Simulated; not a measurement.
# B2N2: results and run times by method

B2N2 has 4 atoms, and is taken here as neutral and with spin multiplicity 1. A run at the CCSD(T)/def2-TZVPP level (124 basis functions) finished in 14 s, on 4 threads of an Arm Neoverse V1, building on an earlier run. Every run below took under a minute.

Neighbour distances: B–N 1.31 to 1.34 Å. Single points, computed with an electronic-structure code. Settings: no search from other starts; started from an earlier run. Each run used 4 threads of an Arm Neoverse V1.

| Method | Basis | Energy (hartree) | Correlation energy (hartree) | HOMO–LUMO gap (eV) | Dipole (D) | Wall time | Notes |
| --- | --- | --- | --- | --- | --- | --- | --- |
| BLYP-D4 | def2-TZVP (124 functions) | −159.07393 | – | – | – | 0.60 s |  |
| PBE-D4 | def2-TZVP (124 functions) | −158.88890 | – | – | 3.12 | 0.70 s | also forces |
| r²SCAN-D4 | def2-TZVP (124 functions) | −158.98449 | – | – | – | 1.4 s |  |
| LC-ωPBE | def2-TZVP (124 functions) | −158.88598 | – | 4.71 | – | 1.4 s |  |
| PBE0-D4 | def2-TZVP (124 functions) | −158.86457 | – | 1.39 | – | 1.6 s |  |
| CCSD(T) | def2-TZVPP (124 functions) | −158.69694 | −0.56825 | – | – | 14 s | 4 frozen orbitals |

No ratio to PBE-D4/def2-TZVP is drawn for the higher levels, since the runs differ in settings. The T1 diagnostic reaches 0.051, so coupled cluster is less dependable here than usual.

The CCSD(T)/def2-TZVPP run was launched with `dft run in.yaml --threads 4 --pin off --events-out ev --progress --plain --max-ram 3916MiB`.

Each time is the wall time of a single run on a shared host, where other jobs can slow it. The program was a development build of December 2026, and later builds may differ in speed. Results belong to these settings; their convergence is not shown here.
